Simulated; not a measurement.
# What MP2 and CCSD(T) cost for CH7AlBN

CH7AlBN has 11 atoms, and is taken here with a charge of +1 and with spin multiplicity 2. A run at the CCSD(T)/def2-SVP level (95 basis functions) needed 12 s, on 2 threads of an Arm Neoverse V1. Every run below took under a minute.

Neighbour distances include: Al–N 1.91 Å, Al–C 2.15 Å, Al–B 2.03 Å, B–N 1.59 Å. Single points, run with an electronic-structure code. Settings: unrestricted. Each one ran with 2 threads of an Arm Neoverse V1.

| Method | Basis | Energy (hartree) | Correlation energy (hartree) | Wall time | Notes |
| --- | --- | --- | --- | --- | --- |
| MP2 | def2-TZVPP (233 functions) | −363.36046 | −0.55048 | 5.7 s | 8 frozen orbitals |
| CCSD(T) | def2-SVP (95 functions) | −363.10344 | −0.51538 | 12 s | 8 frozen orbitals |

No ratio is drawn from the two times, since the runs differ in settings.

The CCSD(T)/def2-SVP run was launched with `dft run input.yaml --threads 2 --pin off --max-ram 4350MiB --events-out events.jsonl --progress --plain --runs-dir runs`.

Each time is the wall time of a single run on a shared host, where other jobs can slow it. The times of the program are those of a development build of December 2026. Unless noted, its times include a search for a lower state from other starts. The results hold for the settings shown, and need not be converged.
